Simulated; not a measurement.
CH6BFMgSi at 2 levels of theory: results, times and hardware

CH6BFMgSi has 11 atoms, and is taken here as neutral and with spin multiplicity 1. A run at the r²SCAN-D4/def2-SVP level (108 basis functions) needed 2.6 s, on 2 threads of an Arm Neoverse V1.

Neighbour distances include: Mg–Si 2.56 Å, Mg–F 1.77 Å, B–Si 1.93 Å, B–C 1.58 Å. Single points, run with an electronic-structure code. Each one ran with 2 threads of an Arm Neoverse V1.

Method     Basis                     Energy (hartree)  Wall time  Notes
r²SCAN-D4  def2-SVP (108 functions)  −655.51759        2.6 s      no search from other starts
HF         STO-3G (39 functions)     −645.94873        0.18 s

No ratio is drawn from the two times, since the runs differ in settings.

The r²SCAN-D4/def2-SVP run was launched with:
    dft run input.yaml --threads 2 --pin off --max-ram 4350MiB --events-out events.jsonl --progress --plain --runs-dir runs

Times are wall-clock times, each measured once on a host shared with other jobs, which makes it rough. The times of the program are those of a development build of December 2026. Unless noted, its times include a search for a lower state from other starts. Results belong to these settings; their convergence is not shown here.
